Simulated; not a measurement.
# HfZrTe4 at 2 levels of theory: results, times and hardware

The system is a crystal of composition HfZrTe4. A run at the r²SCAN level (6 atoms, 6×10×6 k mesh) needed 2.5 min, on 4 threads of an Arm Neoverse V2. Every run below took under five minutes.

Cell: 6 atoms, space group P2/m, edges of 6.895, 3.972 and 7.131 Å, angles of 90°, 32.56 Å³ per atom. Single points with forces and stress, computed with an electronic-structure code. Settings: no spin polarisation. Each one ran with 4 threads of an Arm Neoverse V2.
- PBE (plane waves to 420 eV with PAW; 4×4×4 mesh): 5.0 s; no gap, pressure −0.1 GPa, largest force 0.034 eV/Å
- r²SCAN (plane waves to 500 eV with PAW; 6×10×6 mesh; also bands on a path, DOS, Bader charges, populations and fields on a grid): 2.5 min; no gap, pressure −0.2 GPa, largest force 0.176 eV/Å

No cost ratio is given, since the runs differ in settings.

The r²SCAN run was launched with `dft run input.yaml --threads 4 --pin off --max-ram 8192MiB --backend cpu --events-out ev --progress --plain --runs-dir out`.

Times are wall-clock times, each measured once on a shared host, where other jobs can slow it. The program was a development build of December 2026, and later builds may differ in speed. The results hold for the settings shown, and need not be converged.
